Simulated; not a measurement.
# LiBeB3H4: results and run times by method

LiBeB3H4 has 9 atoms, and is taken here as neutral and with spin multiplicity 1. A run at the r²SCAN-D4/def2-SVP level (80 basis functions) needed 1.2 s, on 2 threads of an Arm Neoverse V2. Every run below took under ten seconds.

Neighbour distances include: B–B 1.49 to 1.77 Å, Be–B 2.07 to 2.19 Å, Li–B 2.04 to 2.46 Å, Li–Be 2.52 Å. Single points, computed with an electronic-structure code. Each run used 2 threads of an Arm Neoverse V2.

| Method | Basis | Energy (hartree) | Wall time | Notes |
| --- | --- | --- | --- | --- |
| r²SCAN-D4 | def2-SVP (80 functions) | −98.98254 | 1.2 s | no search from other starts |
| HF | STO-3G (29 functions) | −97.07556 | 0.10 s |  |

No cost ratio is given, since the runs differ in settings.

The r²SCAN-D4/def2-SVP run was launched with `dft run input.yaml --threads 2 --pin off --max-ram 4350MiB --events-out events.jsonl --progress --plain --runs-dir runs`.

Each time is the wall time of a single run on a host shared with other jobs, which makes it rough. The times of the program are those of a development build of December 2026. Unless noted, its times include a search for a lower state from other starts. Results belong to these settings; their convergence is not shown here.
